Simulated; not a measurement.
# The cost of calculations on Fe3Rh

The system is a crystal of composition Fe3Rh. A relaxation of cell and atoms at the r²SCAN level (8 atoms, 8×8×8 k mesh) finished in 9.6 min, on 1 thread of an Arm Neoverse V1. Every run below took under ten minutes.

Starting cell: 8 atoms, space group Pm-3n, edges of 4.681 Å, angles of 90°, 12.82 Å³ per atom. Relaxations of cell and atoms, computed with an electronic-structure code. Further output: populations. Settings: an 8×8×8 k mesh; spin-polarised. Each run used 1 thread of an Arm Neoverse V1.
- PBE (plane waves to 420 eV with PAW): 3.5 min; relaxed volume 12.85 Å³/atom, no gap, net moment 17.84 μB
- r²SCAN (plane waves to 500 eV with PAW): 9.6 min; relaxed volume 12.74 Å³/atom, no gap, net moment 18.63 μB

No ratio is drawn from the two times, since the runs differ in settings.

The r²SCAN run was launched with `dft run input.yaml --threads 1 --pin off --max-ram 2560MiB --backend cpu --events-out ev --progress --plain --runs-dir out`.

Times are wall-clock times, each measured once on a host shared with other jobs, which makes it rough. The times of the program are those of a development build of December 2026. With spin, its times can include a search for a lower state. Some runs may not have reached the lowest state. Results belong to these settings; their convergence is not shown here.
